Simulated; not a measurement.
# How long does B3LYP take for ZnHOClF?

ZnHOClF has 5 atoms, and is taken here as neutral and with spin multiplicity 2. A geometry optimisation at the B3LYP-D4/def2-SVP level (82 basis functions) needed 65 s, on 2 threads of an Intel Xeon 6975P-C (Granite Rapids). Every run below took under five minutes.

Neighbour distances at the start: Zn–O 1.82 Å, Cl–F 1.60 Å, O–H 0.97 Å. No bond of normal length joins ZnHO and ClF, which come within 3.43 Å. Geometry optimisation, computed with an electronic-structure code. Settings: def2-SVP (82 functions); unrestricted. B3LYP-D4 took 65 s on 2 threads of an Intel Xeon 6975P-C (Granite Rapids). Result: energy −2414.77935 hartree, dipole 1.30 D.

Neighbour distances at the start: Zn–O 1.81 Å, Cl–F 1.59 Å, O–H 0.97 Å. No bond of normal length joins ZnHO and ClF, which come within 3.43 Å. Geometry optimisation, run with an electronic-structure code. Settings: def2-SVP (82 functions); unrestricted. PBE0 took 43 s on 2 threads of an Intel Xeon 6975P-C (Granite Rapids). Result: energy −2414.13909 hartree, dipole 1.18 D.

The B3LYP-D4 run was launched with `dft run input.yaml --threads 2 --pin off --max-ram 3072MiB --backend cpu --events-out ev --progress --plain --runs-dir out`.

Each time is the wall time of a single run on a host shared with other jobs, which makes it rough. The times of the program are those of a development build of December 2026. Unless noted, its times include a search for a lower state from other starts. Results belong to these settings; their convergence is not shown here.
